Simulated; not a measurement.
# B3SiN3H8O at 3 levels of theory: results, times and hardware

B3SiN3H8O (SMILES OB1NBN([SiH3])BN1) has 16 atoms, and is taken here as neutral and with spin multiplicity 1. A run at the CCSD(T)/def2-SVP level (156 basis functions) took 3.1 min, on 2 threads of an AMD EPYC (Zen 3).

Neighbour distances include: Si–N 1.77 Å, B–O 1.37 Å, B–N 1.42 to 1.45 Å, Si–H 1.49 Å. Single points, computed with an electronic-structure code. Each run used 2 threads of an AMD EPYC (Zen 3).
- MP2 (def2-TZVPP, 371 functions; 12 frozen orbitals): 53 s; energy −607.59413 hartree, correlation energy −1.25925 hartree
- CCSD(T) (def2-SVP, 156 functions; 12 frozen orbitals): 3.1 min; energy −606.98046 hartree, correlation energy −1.11116 hartree

No ratio is drawn from the two times, since the runs differ in settings.

Another geometry was used too. Neighbour distances include: Si–N 1.75 Å, B–O 1.37 Å, B–N 1.41 to 1.43 Å, Si–H 1.46 to 1.47 Å. Single point, run with an electronic-structure code. Settings: def2-SVP (156 functions); no search from other starts. r²SCAN-D4 took 12 s on 2 threads of an AMD EPYC (Zen 3). Result: energy −608.12354 hartree, HOMO–LUMO gap 6.42 eV.

The CCSD(T)/def2-SVP run was launched with `dft run input.yaml --threads 2 --pin off --max-ram 5220MiB --events-out events.jsonl --progress --plain --runs-dir runs`.

Each time is the wall time of a single run on a host shared with other jobs, which makes it rough. The program was a development build of December 2026, and later builds may differ in speed. Unless noted, its times include a search for a lower state from other starts. Results belong to these settings; their convergence is not shown here.
